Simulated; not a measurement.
# How long does B2PLYP take for C7H5Cl?

C7H5Cl has 13 atoms, and is taken here with a charge of +1 and with spin multiplicity 2. A run at the B2PLYP/def2-TZVPP level took 84 s, on 4 threads of an Arm Neoverse N1. Every run below took under five minutes.

Neighbour distances: C–Cl 1.60 Å, C–C 1.37 to 1.43 Å, C–H 1.08 Å. Single points, computed with an electronic-structure code. Settings: def2-TZVPP; unrestricted. Each one ran with 4 threads of an Arm Neoverse N1.

| Method | Energy (hartree) | Wall time | Notes |
| --- | --- | --- | --- |
| LDA | −725.71635 | 8.2 s |  |
| PBE-D4 | −729.17139 | 15 s |  |
| r²SCAN-D4 | −729.51113 | 30 s |  |
| B3LYP-D4 | −729.73087 | 26 s |  |
| PBE0-D4 | −729.22428 | 26 s |  |
| ωB97M-V | −729.55502 | 72 s |  |
| B2PLYP | −729.32124 | 84 s | 12 frozen orbitals |

No ratio to PBE-D4 is drawn for the higher levels, because of searches for a lower state.

The B2PLYP run was launched with `dft run input.yaml --threads 4 --pin off --max-ram 10240MiB --backend cpu --events-out ev --progress --plain --runs-dir out`.

Each time is the wall time of a single run on a host shared with other jobs, which makes it rough. The program was a development build of December 2026, and later builds may differ in speed. Unless noted, its times include a search for a lower state from other starts. The results hold for the settings shown, and need not be converged.
